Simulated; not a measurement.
# The cost of calculations on C2H9SbSi

C2H9SbSi (SMILES C[SiH2][CH2][SbH2]) has 13 atoms, and is taken here as neutral and with spin multiplicity 1. A run at the CCSD(T)/def2-TZVPP level (280 basis functions) needed 2.8 min, on 4 threads of an Intel Xeon Platinum 8488C (Sapphire Rapids). Every run below took under five minutes.

Neighbour distances include: C–Sb 2.17 Å, Si–C 1.87 Å, Sb–H 1.71 Å, Si–H 1.49 Å. Single points, computed with an electronic-structure code. Settings: core potential. Each run used 4 threads of an Intel Xeon Platinum 8488C (Sapphire Rapids).

| Method | Basis | Energy (hartree) | Correlation energy (hartree) | HOMO–LUMO gap (eV) | Dipole (D) | Wall time | Notes |
| --- | --- | --- | --- | --- | --- | --- | --- |
| LDA | def2-TZVPP (280 functions) | −609.07879 | – | 4.94 | – | 1.2 s |  |
| revPBE-D4 | def2-TZVPP (280 functions) | −611.39919 | – | 5.03 | – | 1.8 s |  |
| B97M-V | def2-TZVPP (280 functions) | −611.34043 | – | 5.31 | – | 6.5 s |  |
| r²SCAN-D4 | def2-TZVPP (280 functions) | −611.42658 | – | 5.50 | 0.81 | 3.6 s | also forces |
| CAM-B3LYP-D4 | def2-TZVPP (280 functions) | −611.36216 | – | 8.88 | – | 3.3 s |  |
| HSE06-D4 | def2-TZVPP (280 functions) | −611.18346 | – | 5.98 | – | 3.1 s |  |
| PBE0-D4 | def2-TZVPP (280 functions) | −611.19834 | – | 6.74 | – | 2.8 s |  |
| PBE-QIDH | def2-TZVPP (280 functions) | −610.89581 | – | – | – | 5.5 s | 11 frozen orbitals |
| MP2 | def2-QZVPP (536 functions) | −610.33654 | −1.11793 | – | – | 22 s | 11 frozen orbitals |
| RPA@PBE | def2-TZVPP (280 functions) | −610.53650 | −1.38718 | – | – | 5.5 s | 11 frozen orbitals |
| CCSD(T) | def2-TZVPP (280 functions) | −610.12681 | −0.92314 | – | – | 2.8 min | 11 frozen orbitals |

On like hardware and at like settings, PBE-QIDH/def2-TZVPP took about 4.6 times as long as LDA/def2-TZVPP, RPA@PBE/def2-TZVPP about 4.6 times and CCSD(T)/def2-TZVPP about 140 times. No ratio to LDA/def2-TZVPP is drawn for r²SCAN-D4/def2-TZVPP or MP2/def2-QZVPP, since the runs differ in settings.

The CCSD(T)/def2-TZVPP run was launched with `dft run in.yaml --threads 4 --pin off --events-out ev --progress --plain --max-ram 10444MiB`.

Times are wall-clock times, each measured once on a host shared with other jobs, which makes it rough. The program was a development build of December 2026, and later builds may differ in speed. Unless noted, its times include a search for a lower state from other starts. Results belong to these settings; their convergence is not shown here.
